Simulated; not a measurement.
# Timings for CAlPS: HF and r²SCAN

CAlPS has 4 atoms, and is taken here as neutral and with spin multiplicity 1. A run at the r²SCAN-D4/def2-SVP level (68 basis functions) finished in 3.6 s, on 1 thread of an Intel Xeon at 2.5 GHz (Skylake/Cascade Lake). Every run below took under ten seconds.

Neighbour distances: Al–S 2.30 Å, C–S 1.68 Å, C–P 1.58 Å, Al–C 2.32 Å. Single points, run with an electronic-structure code. Each run used 1 thread of an Intel Xeon at 2.5 GHz (Skylake/Cascade Lake).

| Method | Basis | Energy (hartree) | Wall time | Notes |
| --- | --- | --- | --- | --- |
| r²SCAN-D4 | def2-SVP (68 functions) | −1019.61573 | 3.6 s | no search from other starts |
| HF | STO-3G (32 functions) | −1006.42029 | 1.0 s |  |

No cost ratio is given, since the runs differ in settings.

The r²SCAN-D4/def2-SVP run was launched with `dft run input.yaml --threads 1 --pin off --max-ram 2610MiB --events-out events.jsonl --progress --plain --runs-dir runs`.

Each time is the wall time of a single run on a host shared with other jobs, which makes it rough. The times of the program are those of a development build of December 2026. Unless noted, its times include a search for a lower state from other starts. The results hold for the settings shown, and need not be converged.
